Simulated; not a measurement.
# The cost of calculations on AlHO2

The system is a crystal of composition AlHO2. A run at the HSE06 level (8 atoms, 6×6×4 k mesh) needed 82 s, on 4 threads of an Arm Neoverse V1. Every run below took under five minutes.

Cell: 8 atoms, space group Cmc2_1, edges of 6.160, 6.160 and 3.696 Å, angles of 90°, 90° and 153.2°, 7.92 Å³ per atom. Single points with forces, stress and bands on a path, run with an electronic-structure code. Settings: no spin polarisation. Each one ran with 4 threads of an Arm Neoverse V1.

| Method | Basis | k mesh | Gap (eV) | Pressure (GPa) | Largest force (eV/Å) | Wall time | Notes |
| --- | --- | --- | --- | --- | --- | --- | --- |
| PBE | PAW, 420 eV | 10×10×8 | 5.56 | 7.3 | 0.363 | 11 s | also fields on a grid |
| r²SCAN | PAW, 500 eV | 10×10×8 | 6.24 | 1.0 | 0.052 | 16 s |  |
| HSE06 | PAW, 420 eV | 6×6×4 | 7.34 | 0.4 | 0.210 | 82 s | also fields on a grid |
| PBE0 | PAW, 420 eV | 6×6×4 | 8.09 | 0.4 | 0.212 | 87 s |  |
| dielectric-dependent PBE hybrid | PAW, 420 eV | 6×6×4 | 9.11 | −2.2 | 0.425 | 1.9 min |  |

No ratio to PBE is drawn for the higher levels, since the runs differ in settings.

Starting cell: 8 atoms, space group Cmc2_1, edges of 6.150, 6.150 and 3.722 Å, angles of 90°, 90° and 153°, 8.00 Å³ per atom. Relaxations of cell and atoms, computed with an electronic-structure code. Settings: an 8×8×6 k mesh; no spin polarisation. Each run used 4 threads of an Arm Neoverse V1.

| Method | Basis | Relaxed volume (Å³/atom) | Gap (eV) | Wall time | Notes |
| --- | --- | --- | --- | --- | --- |
| PBE-D4 | PAW, 420 eV | 8.00 | 5.45 | 14 s | also fields on a grid |
| r²SCAN+rVV10 | PAW, 500 eV | 7.92 | 6.16 | 55 s |  |

No ratio is drawn from the two times, since the runs differ in settings.

The HSE06 run was launched with `dft run input.yaml --threads 4 --pin off --max-ram 7372MiB --backend cpu --events-out ev --progress --plain --runs-dir out`.

Times are wall-clock times, each measured once on a shared host, where other jobs can slow it. The times of the program are those of a development build of December 2026. Gaps are read on the k mesh, which can miss the band edges. Results belong to these settings; their convergence is not shown here.
